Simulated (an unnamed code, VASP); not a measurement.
# Timings for LuSb: PBE, HSE06 and more

The system is a slab of composition LuSb. A run at the HSE06 level (2 atoms, 6×6×1 k mesh) finished in 59 s in the unnamed code, on one NVIDIA H100 GPU and 2 threads of an AMD EPYC 7R13 (Zen 3).

Cell: 2 atoms, edges of 4.951, 4.951 and 24.600 Å, angles of 90°, 90° and 120°. Single points with forces, stress and bands on a path, run with the unnamed code. Settings: a 6×6×1 k mesh; no spin polarisation.

| Method | Basis | Gap (eV) | Wall time | Hardware | Notes |
| --- | --- | --- | --- | --- | --- |
| PBE | PAW, 420 eV | 1.66 | 6.8 s | 2 threads, Arm Neoverse V1 |  |
| r²SCAN | PAW, 500 eV | 2.14 | 13 s | 2 threads, AMD EPYC 7R13 (Zen 3) |  |
| HF | PAW, 420 eV | 6.81 | 54 s | 1 × NVIDIA H100 + 2 threads, AMD EPYC 7R13 (Zen 3) | also fields on a grid |
| HSE06 | PAW, 420 eV | 2.45 | 59 s | 1 × NVIDIA H100 + 2 threads, AMD EPYC 7R13 (Zen 3) |  |
| PBE0 | PAW, 420 eV | 3.16 | 57 s | 1 × NVIDIA H100 + 2 threads, AMD EPYC 7R13 (Zen 3) |  |

No ratio to PBE is drawn for r²SCAN, HSE06 or PBE0, since the runs differ in hardware or settings. From PBE to HSE06 the gap goes from 1.66 to 2.45 eV.

Another structure of this composition, at the start: 2 atoms, edges of 4.978, 4.978 and 24.600 Å, angles of 90°, 90° and 120°. Relaxations of the atoms and part of the cell, run with the unnamed code. Further output: fields on a grid. Settings: a 6×6×1 k mesh; no spin polarisation. Hardware for each run: one NVIDIA H100 GPU and 2 threads of an AMD EPYC 7R13 (Zen 3).

| Method | Basis | Gap (eV) | Wall time |
| --- | --- | --- | --- |
| PBEsol | PAW, 420 eV | 1.69 | 17 s |
| r²SCAN | PAW, 500 eV | 2.14 | 13 s |

No cost ratio is given, since the runs differ in settings.

Cell: 2 atoms, edges of 4.951, 4.951 and 24.600 Å, angles of 90°, 90° and 120°. Single points with forces and stress, computed with VASP 6.6.1. Settings: a 6×6×1 k mesh; no spin polarisation.

| Method | Basis | Gap (eV) | Hardware | Notes |
| --- | --- | --- | --- | --- |
| PBE | PAW (Lu, Sb), 520 eV | 1.65 | 1 MPI rank, Intel Xeon | also fields on a grid |
| r²SCAN | PAW (Lu, Sb), 580 eV | 2.13 | 1 MPI rank, Intel Xeon |  |
| r²SCANh | PAW (Lu, Sb), 580 eV | 2.66 | 4 MPI ranks, Intel Xeon Platinum 8488C (Sapphire Rapids) |  |

r²SCAN and r²SCANh include a first step with PBE.

The starting cell is the same as just above. Relaxation of the atoms and part of the cell, computed with the unnamed code. Settings: plane waves to 420 eV with PAW; a 6×6×1 k mesh; no spin polarisation. HSE06 took 1.8 min on one NVIDIA H100 GPU and 2 threads of an AMD EPYC 7R13 (Zen 3). Result: gap 2.42 eV.

Each step of the r²SCANh run was launched with `mpirun -np 4 vasp_std > vasp.out`.

Times are wall-clock times, each measured once on a host shared with other jobs, which makes it rough. Other jobs may have used the GPU too. The unnamed code was a development build of December 2026, and later builds may differ in speed. Gaps lie between the cell's highest filled and lowest empty level on the k mesh. The results hold for the settings shown, and need not be converged.
